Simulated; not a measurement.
The cost of calculations on C2H7ClOSi

C2H7ClOSi has 12 atoms, and is taken here with a charge of +1 and with spin multiplicity 2. A run at the RPA@HF/ANO-RCC-VTZP level (256 basis functions) needed 73 s, on 4 threads of an Arm Neoverse N1. Every run below took under five minutes.

Neighbour distances include: Si–Cl 2.06 Å, Si–O 1.63 Å, C–O 1.42 Å, C–C 1.51 Å. Single points, run with an electronic-structure code. Each run used 4 threads of an Arm Neoverse N1.

Method  Basis                         Energy (hartree)  Correlation energy (hartree)  Wall time  Notes
LDA     cc-pVDZ (113 functions)       −901.08348        –                             14 s       restricted open-shell; also forces
RPA@HF  ANO-RCC-VTZP (256 functions)  −906.20351        −1.16151                      73 s       no frozen orbitals; unrestricted

No ratio is drawn from the two times, since the runs differ in settings.

The RPA@HF/ANO-RCC-VTZP run was launched with:
    dft run in.yaml --threads 4 --pin off --events-out ev --progress --plain --max-ram 10444MiB

Times are wall-clock times, each measured once on a host shared with other jobs, which makes it rough. The program was a development build of December 2026, and later builds may differ in speed. Unless noted, its times include a search for a lower state from other starts. Results belong to these settings; their convergence is not shown here.
